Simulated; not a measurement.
# C2H4BN: results and run times by method

C2H4BN has 8 atoms, and is taken here as neutral and with spin multiplicity 1. A geometry optimisation at the r²SCAN-D4/STO-3G level (24 basis functions) finished in 19 s, on 1 thread of an Arm Neoverse V2.

Neighbour distances at the start include: C–N 1.41 Å, C–C 1.31 Å, B–N 1.37 Å, B–C 1.51 Å. Geometry optimisation, computed with an electronic-structure code. Settings: STO-3G (24 functions). r²SCAN-D4 took 19 s on 1 thread of an Arm Neoverse V2. Result: energy −156.00346 hartree, dipole 2.21 D.

Neighbour distances at the start include: C–N 1.40 Å, C–C 1.32 Å, B–N 1.37 Å, B–C 1.51 Å. Geometry optimisation, run with an electronic-structure code. Settings: def2-SVP (76 functions). PBE-D4 took 14 s on 2 threads of a virtual AMD Turin. Result: energy −157.75802 hartree, dipole 6.39 D.

The r²SCAN-D4/STO-3G run was launched with `dft run input.yaml --threads 1 --pin off --max-ram 2048MiB --backend cpu --events-out ev --progress --plain --runs-dir out`.

Times are wall-clock times, each measured once on a shared host, where other jobs can slow it. The times of the program are those of a development build of December 2026. Unless noted, its times include a search for a lower state from other starts. Results belong to these settings; their convergence is not shown here.
